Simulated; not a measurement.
# Ga5H13O14: results and run times by method

Ga5H13O14 has 32 atoms, and is taken here with a charge of −1 and with spin multiplicity 2. A run at the B2PLYP/def2-TZVP level (752 basis functions) needed 42 s, on one NVIDIA H100 GPU and 2 threads of an AMD EPYC 7R13 (Zen 3), building on an earlier run. Every run below took under a minute.

Neighbour distances: Ga–Ga 2.86 Å, Ga–O 1.77 to 2.12 Å, O–H 0.97 to 1.03 Å. Single points, computed with an electronic-structure code. Settings: def2-TZVP (752 functions); unrestricted; no search from other starts; density fitting. Each one ran with one NVIDIA H100 GPU and 2 threads of an AMD EPYC 7R13 (Zen 3).
- PBE-D4 (started from an earlier run): 24 s; energy −10683.89600 hartree
- PBE0-D4: 26 s; energy −10684.04910 hartree
- B2PLYP (59 frozen orbitals; started from an earlier run): 42 s; energy −10683.91962 hartree

No ratio to PBE-D4 is drawn for PBE0-D4 or B2PLYP, because of different settings or a start from an earlier run. The highest filled level lies above zero in at least one run, where the extra charge is then held only by the finite basis. A busy host probably lengthened the runs of PBE-D4, PBE0-D4 and B2PLYP.

The B2PLYP run was launched with `dft run in.yaml --threads 2 --pin off --events-out ev --progress --plain --max-ram 32768MiB --backend cuda --devices 0, --max-vram 18GiB`.

Times are wall-clock times, each measured once on a shared host, where other jobs can slow it. Other jobs may have used the GPU too. The times of the program are those of a development build of December 2026. Results belong to these settings; their convergence is not shown here.
